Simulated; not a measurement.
# CH4Mg: results and run times by method

CH4Mg has 6 atoms, and is taken here as neutral and with spin multiplicity 1. A run at the r²SCAN-D4/def2-SVP level (52 basis functions) took 0.98 s, on 1 thread of an Arm Neoverse V2. Every run below took under ten seconds.

Neighbour distances: C–H 1.08 to 1.12 Å. No bond of normal length joins CH4 and Mg, which come within 2.35 Å. Single points, run with an electronic-structure code. Each run used 1 thread of an Arm Neoverse V2.

| Method | Basis | Energy (hartree) | Wall time | Notes |
| --- | --- | --- | --- | --- |
| r²SCAN-D4 | def2-SVP (52 functions) | −240.40888 | 0.98 s | no search from other starts |
| HF | STO-3G (18 functions) | −236.73483 | 0.06 s |  |

No ratio is drawn from the two times, since the runs differ in settings.

The r²SCAN-D4/def2-SVP run was launched with `dft run input.yaml --threads 1 --pin off --max-ram 2610MiB --events-out events.jsonl --progress --plain --runs-dir runs`.

Times are wall-clock times, each measured once on a shared host, where other jobs can slow it. The program was a development build of December 2026, and later builds may differ in speed. Unless noted, its times include a search for a lower state from other starts. The results hold for the settings shown, and need not be converged.
